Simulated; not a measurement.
# What B2PLYP and RPA@PBE cost for NiI6

NiI6 (SMILES [I][Ni-4]([I])([I])([I])([I])[I]) has 7 atoms, and is taken here with a charge of −4 and with spin multiplicity 3, which need not be its ground state. A run at the RPA@PBE/def2-SVP level (187 basis functions) took 3.5 min, on 2 threads of an Arm Neoverse N1. Every run below took under ten minutes.

Neighbour distances: Ni–I 2.76 to 3.15 Å. Single points, run with an electronic-structure code. Settings: def2-SVP (187 functions); unrestricted; core potential. Each one ran with 2 threads of an Arm Neoverse N1.

| Method | Energy (hartree) | Correlation energy (hartree) | Wall time | Notes |
| --- | --- | --- | --- | --- |
| B2PLYP | −3292.24442 | – | 6.3 min | 29 frozen orbitals |
| RPA@PBE | −3287.96966 | −1.62587 | 3.5 min | 29 frozen orbitals |

No cost ratio is given, because of searches for a lower state.

The RPA@PBE run was launched with `dft run input.yaml --threads 2 --pin off --max-ram 55680MiB --events-out events.jsonl --progress --plain --runs-dir runs`.

Times are wall-clock times, each measured once on a host that no other job shared. The times of the program are those of a development build of December 2026. Unless noted, its times include a search for a lower state from other starts. The results hold for the settings shown, and need not be converged.
